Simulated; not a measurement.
# How long does HSE06 take for TaGa31P32?

The system is a supercell of composition TaGa31P32 with a charge of −1 per cell. A run at the HSE06 level (64 atoms, 1×1×1 shifted k mesh) needed 54 s, on one NVIDIA GB200 GPU and 8 threads of an Arm Neoverse V2. Every run below took under a minute.

Cell: 64 atoms, edges of 10.877 Å, angles of 90°, 20.11 Å³ per atom. Single point with forces, populations and analysis of states, run with an electronic-structure code. Settings: plane waves to 420 eV with PAW; a 1×1×1 shifted k mesh; spin-polarised; symmetry off. HSE06 took 54 s on one NVIDIA GB200 GPU and 8 threads of an Arm Neoverse V2. Result: largest force 0.271 eV/Å.

At one k point in this cell, the results of HSE06 may be off.

Starting cell: 64 atoms, edges of 10.877 Å, angles of 90°, 20.11 Å³ per atom. Its atoms' positions may differ from those above. Relaxation of the atoms, run with an electronic-structure code. Further output: populations. Settings: plane waves to 420 eV with PAW; a 1×1×1 shifted k mesh; spin-polarised; symmetry off. PBEsol took 10 s on one NVIDIA GB200 GPU and 8 threads of an Arm Neoverse V2. Result: gap 0.10 eV, net moment 1.00 μB.

The HSE06 run was launched with `dft run in.yaml --threads 8 --pin off --max-ram 118750MiB --runs-dir r --events-out ev --progress --plain --backend cuda --devices 0, --max-vram 170GiB`.

Each time is the wall time of a single run on a host shared with other jobs, which makes it rough. Other jobs may have used the GPU too. The program was a development build of December 2026, and later builds may differ in speed. With spin, its times can include a search for a lower state. Gaps lie between the cell's highest filled and lowest empty level on the k mesh. Results belong to these settings; their convergence is not shown here.
